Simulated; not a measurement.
B7 at 9 levels of theory: results, times and hardware

B7 has 7 atoms, and is taken here as neutral and with spin multiplicity 2. A run at the RPA@PBE/def2-TZVP level (217 basis functions) took 6.5 s, on 4 threads of an Arm Neoverse V1, building on an earlier run.

Neighbour distances: B–B 1.59 to 1.75 Å. Single points, computed with an electronic-structure code. Settings: unrestricted; no search from other starts. Each run used 4 threads of an Arm Neoverse V1.

Method     Basis                      Energy (hartree)  Correlation energy (hartree)  Dipole (D)  Wall time  Notes
PBE-D4     def2-TZVP (217 functions)  −173.46712        –                             1.78        4.0 s      started from an earlier run; also forces
r²SCAN-D4  def2-TZVP (217 functions)  −173.62255        –                             –           8.0 s      started from an earlier run
HF         6-31G (63 functions)       −172.37694        –                             –           0.45 s
LC-ωPBE    def2-TZVP (217 functions)  −173.51697        –                             –           7.0 s      started from an earlier run
PBE0-D4    def2-TZVP (217 functions)  −173.48904        –                             –           5.5 s      started from an earlier run
ωB97X-V    def2-TZVP (217 functions)  −173.66704        –                             –           13 s       started from an earlier run
PBE-QIDH   def2-TZVP (217 functions)  −173.43052        –                             –           7.0 s      7 frozen orbitals; started from an earlier run
MP2        def2-TZVP (217 functions)  −173.15170        −0.63637                      –           6.0 s      7 frozen orbitals; started from an earlier run
RPA@PBE    def2-TZVP (217 functions)  −173.53309        −1.07124                      –           6.5 s      7 frozen orbitals; started from an earlier run

No ratio to PBE-D4/def2-TZVP is drawn for the higher levels, since the runs differ in settings. ⟨S²⟩ of the unrestricted determinant reaches 1.01, against 0.75 for a pure spin state.

The RPA@PBE/def2-TZVP run was launched with:
    dft run in.yaml --threads 4 --pin off --events-out ev --progress --plain --max-ram 4787MiB

Times are wall-clock times, each measured once on a host shared with other jobs, which makes it rough. The times of the program are those of a development build of December 2026. Results belong to these settings; their convergence is not shown here.
